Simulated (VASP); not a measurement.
# TbO: results and run times by method

The system is a crystal of composition TbO. A run at the r²SCAN+U level (2 atoms, 7×7×7 k mesh) finished in 5.8 min in VASP, with 1 MPI rank on an AMD EPYC 9R14 (Zen 4). Every run below took under ten minutes.

Cell: 2 atoms, space group Fm-3m, edges of 3.307 Å, angles of 60°, 12.79 Å³ per atom. Single points with populations, run with VASP 6.6.1. Settings: spin-polarised.

| Method | Basis | k mesh | Gap (eV) | Pressure (GPa) | Net moment (μB) | Wall time | Hardware | Notes |
| --- | --- | --- | --- | --- | --- | --- | --- | --- |
| PBE | PAW (O, Tb), 600 eV | 10×10×10 | none | 19.7 | 5.62 | 7.8 min | 1 MPI rank, AMD EPYC 7R13 (Zen 3) | also fields on a grid |
| r²SCAN+U | PAW (O, Tb), 800 eV | 7×7×7 | none | 20.5 | 5.99 | 5.8 min | 1 MPI rank, AMD EPYC 9R14 (Zen 4) | U = 4 eV on Tb |

No ratio is drawn from the two times, since the runs differ in hardware and settings. The time of r²SCAN+U includes a first step with PBE, which took 83 s. A busy host probably lengthened the run of PBE.

Each step of the r²SCAN+U run was launched with `mpirun -np 1 vasp_std > vasp.out`.

Each time is the wall time of a single run on a shared host, where other jobs can slow it. Some runs may not have reached the lowest state. Results belong to these settings; their convergence is not shown here.
